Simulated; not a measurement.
# How long does CCSD(T) take for C6H7FO2?

C6H7FO2 (SMILES C=C(F)C=CCC(=O)O) has 16 atoms, and is taken here as neutral and with spin multiplicity 1. A run at the CCSD(T)/def2-SVP level (161 basis functions) took 2.2 min, on 4 threads of an Arm Neoverse N1. Every run below took under five minutes.

Neighbour distances include: C–F 1.35 Å, C–O 1.21 to 1.36 Å, C–C 1.35 to 1.52 Å, O–H 0.98 Å. Single points, run with an electronic-structure code. Each one ran with 4 threads of an Arm Neoverse N1.

| Method | Basis | Energy (hartree) | Correlation energy (hartree) | Wall time | Notes |
| --- | --- | --- | --- | --- | --- |
| MP2 | def2-TZVPP (377 functions) | −482.29187 | −1.66979 | 21 s | 9 frozen orbitals |
| CCSD(T) | def2-SVP (161 functions) | −481.49866 | −1.44105 | 2.2 min | 9 frozen orbitals |

No cost ratio is given, since the runs differ in settings.

Another geometry was used too. Neighbour distances include: C–F 1.36 Å, C–O 1.20 to 1.34 Å, C–C 1.33 to 1.52 Å, O–H 0.97 Å. Single point, run with an electronic-structure code. Settings: def2-SVP (161 functions); no search from other starts. r²SCAN-D4 took 3.6 s on 4 threads of an Arm Neoverse N1. Result: energy −482.50629 hartree.

The CCSD(T)/def2-SVP run was launched with `dft run input.yaml --threads 4 --pin off --max-ram 7830MiB --events-out events.jsonl --progress --plain --runs-dir runs`.

Each time is the wall time of a single run on a shared host, where other jobs can slow it. The program was a development build of December 2026, and later builds may differ in speed. Unless noted, its times include a search for a lower state from other starts. The results hold for the settings shown, and need not be converged.
